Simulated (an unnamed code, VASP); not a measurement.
# What r²SCAN cost for Al19Si

The system is a slab of composition Al19Si. A relaxation of the atoms at the r²SCAN+rVV10 level (20 atoms, 9×9×1 k mesh) needed 2.4 min in the unnamed code, on 4 threads of an Intel Xeon Platinum 8259CL (Cascade Lake).

Starting cell: 20 atoms, edges of 5.637, 5.637 and 21.206 Å, angles of 90°, 90° and 120°. Relaxation of the atoms, computed with the unnamed code. Further output: fields on a grid. Settings: plane waves to 500 eV with PAW (an earlier set); a 9×9×1 k mesh; no spin polarisation. r²SCAN+rVV10 took 2.4 min on 4 threads of an Intel Xeon Platinum 8259CL (Cascade Lake). Result: no gap.

Another structure of this composition, at the start: 20 atoms, edges of 5.715, 5.715 and 21.332 Å, angles of 90°, 90° and 120°. Relaxation of the atoms, run with VASP 6.6.1. Settings: plane waves to 450 eV with PAW (Al, Si); a 9×9×1 k mesh; no spin polarisation; PBE. Result: no gap.

The r²SCAN+rVV10 run was launched with `dft run input.yaml --threads 4 --pin off --max-ram 10240MiB --backend cpu --events-out ev --progress --plain --runs-dir out`.

Each time is the wall time of a single run on a shared host, where other jobs can slow it. The times of the unnamed code are those of a development build of December 2026. Results belong to these settings; their convergence is not shown here.
